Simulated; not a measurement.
# The cost of calculations on C8H10GeO2Ru

C8H10GeO2Ru has 22 atoms, and is taken here as neutral and with spin multiplicity 3, which need not be its ground state. A run at the MP2/def2-SVP level (253 basis functions) finished in 21 s, on 4 threads of an Arm Neoverse V2, building on an earlier run. Every run below took under a minute.

Neighbour distances include: Ru–Ge 2.49 Å, Ru–C 1.86 to 2.42 Å, C–O 1.16 to 1.17 Å, C–C 1.42 to 1.49 Å. Single points, run with an electronic-structure code. Settings: def2-SVP (253 functions); unrestricted; no search from other starts; core potential; started from an earlier run. Hardware for each run: 4 threads of an Arm Neoverse V2.

| Method | Energy (hartree) | Correlation energy (hartree) | Wall time | Notes |
| --- | --- | --- | --- | --- |
| BLYP-D4 | −2632.55761 | – | 9.5 s |  |
| PBE-D4 | −2631.84193 | – | 9.5 s |  |
| r²SCAN-D4 | −2632.44073 | – | 22 s |  |
| PBE0-D4 | −2631.85494 | – | 16 s |  |
| MP2 | −2629.45417 | −2.16159 | 21 s | 19 frozen orbitals |

No ratio to PBE-D4 is drawn for r²SCAN-D4, PBE0-D4 or MP2, because of a start from an earlier run.

The MP2 run was launched with `dft run in.yaml --threads 4 --pin off --events-out ev --progress --plain --max-ram 6963MiB`.

Each time is the wall time of a single run on a shared host, where other jobs can slow it. The program was a development build of December 2026, and later builds may differ in speed. The results hold for the settings shown, and need not be converged.
